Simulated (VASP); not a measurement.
# HfZrC2: results and run times by method

The system is a crystal of composition HfZrC2. A run at the r²SCAN50 level (4 atoms, 6×6×4 k mesh) finished in 68 min in VASP, with 4 MPI ranks on an Intel Xeon Platinum 8259CL (Cascade Lake).

Cell: 4 atoms, space group P4/mmm, edges of 3.306, 3.306 and 4.668 Å, angles of 90°, 12.76 Å³ per atom. Single points with forces and stress, computed with VASP 6.6.1. Settings: no spin polarisation.
- PBE (plane waves to 520 eV with PAW (C, Hf_pv, Zr_sv); 8×8×6 mesh; also fields on a grid): 55 s with 1 MPI rank on an AMD EPYC 7R13 (Zen 3); no gap, pressure 0.8 GPa
- r²SCAN (plane waves to 520 eV with PAW (C, Hf_pv, Zr_sv); 7×7×5 mesh): 56 s with 1 MPI rank on an Intel Xeon 6975P-C (Granite Rapids); no gap, pressure 0.0 GPa
- r²SCAN50 (plane waves to 580 eV with PAW (C, Hf_pv, Zr_sv); 6×6×4 mesh): 68 min with 4 MPI ranks on an Intel Xeon Platinum 8259CL (Cascade Lake); no gap, pressure −5.0 GPa

No ratio to PBE is drawn for r²SCAN or r²SCAN50, since the runs differ in hardware and settings. The times of r²SCAN and r²SCAN50 include a first step with PBE, which took 15 s and 30 s.

Each step of the r²SCAN50 run was launched with `mpirun -np 4 vasp_std > vasp.out`.

Times are wall-clock times, each measured once on a host shared with other jobs, which makes it rough. Results belong to these settings; their convergence is not shown here.
